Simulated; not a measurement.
The cost of calculations on CH9AlSi3

CH9AlSi3 has 14 atoms, and is taken here as neutral and with spin multiplicity 1. A run at the CCSD(T)/def2-TZVPP level (325 basis functions) took 16 min, on 4 threads of an Arm Neoverse V2.

Neighbour distances include: Si–Si 2.33 to 2.34 Å, Al–Si 2.46 to 2.76 Å, Si–C 1.88 Å, Al–C 2.00 Å. Single points, computed with an electronic-structure code. Each one ran with 4 threads of an Arm Neoverse V2.

Method        Basis                       Energy (hartree)  Correlation energy (hartree)  HOMO–LUMO gap (eV)  Dipole (D)  Wall time  Notes
LDA           def2-TZVPP (325 functions)  −1149.50694       –                             3.76                –           3.5 s
revPBE-D4     def2-TZVPP (325 functions)  −1154.25513       –                             3.90                –           4.8 s
B97M-V        def2-TZVPP (325 functions)  −1154.19344       –                             4.19                –           18 s
r²SCAN-D4     def2-TZVPP (325 functions)  −1154.33252       –                             4.30                1.08        10 s       also forces
CAM-B3LYP-D4  def2-TZVPP (325 functions)  −1154.45685       –                             7.79                –           9.5 s
HSE06-D4      def2-TZVPP (325 functions)  −1153.91449       –                             4.83                –           9.0 s
PBE0-D4       def2-TZVPP (325 functions)  −1153.94437       –                             5.58                –           8.5 s
PBE-QIDH      def2-TZVPP (325 functions)  −1153.57734       –                             –                   –           13 s       21 frozen orbitals
MP2           def2-QZVPP (607 functions)  −1152.55743       −0.67891                      –                   –           55 s       21 frozen orbitals
RPA@PBE       def2-TZVPP (325 functions)  −1152.96931       −1.20202                      –                   –           11 s       21 frozen orbitals
CCSD(T)       def2-TZVPP (325 functions)  −1152.58567       −0.74188                      –                   –           16 min     21 frozen orbitals

At the same numerical settings on the same kind of machine, PBE-QIDH/def2-TZVPP took about 0.72 times as long as B97M-V/def2-TZVPP, RPA@PBE/def2-TZVPP about 0.58 times and CCSD(T)/def2-TZVPP about 54 times. A ratio under one can come from fewer iterations or a quieter host. No ratio to B97M-V/def2-TZVPP is drawn for HSE06-D4/def2-TZVPP or MP2/def2-QZVPP, because of different settings or possibly different loads on the hosts.

The CCSD(T)/def2-TZVPP run was launched with:
    dft run in.yaml --threads 4 --pin off --events-out ev --progress --plain --max-ram 10444MiB

Times are wall-clock times, each measured once on a host shared with other jobs, which makes it rough. The times of the program are those of a development build of December 2026. Unless noted, its times include a search for a lower state from other starts. Results belong to these settings; their convergence is not shown here.
